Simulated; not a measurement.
LuH3: results and run times by method

The system is a crystal of composition LuH3. A run at the r²SCAN level (8 atoms, 10×10×10 k mesh) needed 7.2 s, on 1 thread of an AMD EPYC 9R45 (Zen 5). Every run below took under ten seconds.

Cell: 8 atoms, space group Pm-3n, edges of 4.009 Å, angles of 90°, 8.05 Å³ per atom. Single points with forces and stress, run with an electronic-structure code. Settings: no spin polarisation. Each run used 1 thread of an AMD EPYC 9R45 (Zen 5).

Method  Basis        k mesh    Gap (eV)  Pressure (GPa)  Wall time
PBE     PAW, 420 eV  4×4×4     0.45      0.6             0.88 s
r²SCAN  PAW, 500 eV  10×10×10  0.86      −1.4            7.2 s

No ratio is drawn from the two times, since the runs differ in settings.

The r²SCAN run was launched with:
    dft run input.yaml --threads 1 --pin off --max-ram 2560MiB --backend cpu --events-out ev --progress --plain --runs-dir out

Each time is the wall time of a single run on a shared host, where other jobs can slow it. The times of the program are those of a development build of December 2026. Gaps are read on the k mesh, which can miss the band edges. Results belong to these settings; their convergence is not shown here.
